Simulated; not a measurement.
# What HF and r²SCAN cost for BSiNH2ClF

BSiNH2ClF (SMILES N=B[SiH](F)Cl) has 7 atoms, and is taken here as neutral and with spin multiplicity 1. A run at the r²SCAN-D4/def2-SVP level (88 basis functions) took 1.9 s, on 1 thread of an Arm Neoverse V2. Every run below took under ten seconds.

Neighbour distances include: Si–Cl 2.03 Å, Si–F 1.62 Å, B–Si 1.92 Å, B–N 1.24 Å. Single points, computed with an electronic-structure code. Each one ran with 1 thread of an Arm Neoverse V2.
- r²SCAN-D4 (def2-SVP, 88 functions; no search from other starts): 1.9 s; energy −929.93612 hartree
- HF (STO-3G, 35 functions): 0.16 s; energy −917.57859 hartree

No ratio is drawn from the two times, since the runs differ in settings.

The r²SCAN-D4/def2-SVP run was launched with `dft run input.yaml --threads 1 --pin off --max-ram 2610MiB --events-out events.jsonl --progress --plain --runs-dir runs`.

Times are wall-clock times, each measured once on a host shared with other jobs, which makes it rough. The program was a development build of December 2026, and later builds may differ in speed. Unless noted, its times include a search for a lower state from other starts. The results hold for the settings shown, and need not be converged.
